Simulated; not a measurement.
Timings for C5H7NO2: r²SCAN, CCSD(T) and more

C5H7NO2 (SMILES COn1ccc(O)c1) has 15 atoms, and is taken here as neutral and with spin multiplicity 1. A run at the CCSD(T)/def2-SVP level (147 basis functions) took 54 s, on 2 threads of an Intel Xeon Platinum 8375C (Ice Lake). Every run below took under a minute.

Neighbour distances include: N–O 1.35 Å, C–O 1.35 to 1.42 Å, C–N 1.36 to 1.37 Å, C–C 1.38 to 1.42 Å. Single points, run with an electronic-structure code. Each one ran with 2 threads of an Intel Xeon Platinum 8375C (Ice Lake).

Method   Basis                       Energy (hartree)  Correlation energy (hartree)  Wall time  Notes
MP2      def2-TZVPP (346 functions)  −399.12191        −1.48374                      15 s       8 frozen orbitals
CCSD(T)  def2-SVP (147 functions)    −398.46795        −1.28776                      54 s       8 frozen orbitals

No cost ratio is given, since the runs differ in settings.

Another geometry was used too. Neighbour distances include: N–O 1.38 Å, C–O 1.37 to 1.42 Å, C–N 1.35 to 1.36 Å, C–C 1.37 to 1.41 Å. Single point, run with an electronic-structure code. Settings: def2-SVP (147 functions); no search from other starts. r²SCAN-D4 took 3.0 s on 2 threads of an Intel Xeon Platinum 8375C (Ice Lake). Result: energy −399.33497 hartree, HOMO–LUMO gap 5.04 eV.

The CCSD(T)/def2-SVP run was launched with:
    dft run input.yaml --threads 2 --pin off --max-ram 5220MiB --events-out events.jsonl --progress --plain --runs-dir runs

Each time is the wall time of a single run on a host shared with other jobs, which makes it rough. The program was a development build of December 2026, and later builds may differ in speed. Unless noted, its times include a search for a lower state from other starts. Results belong to these settings; their convergence is not shown here.
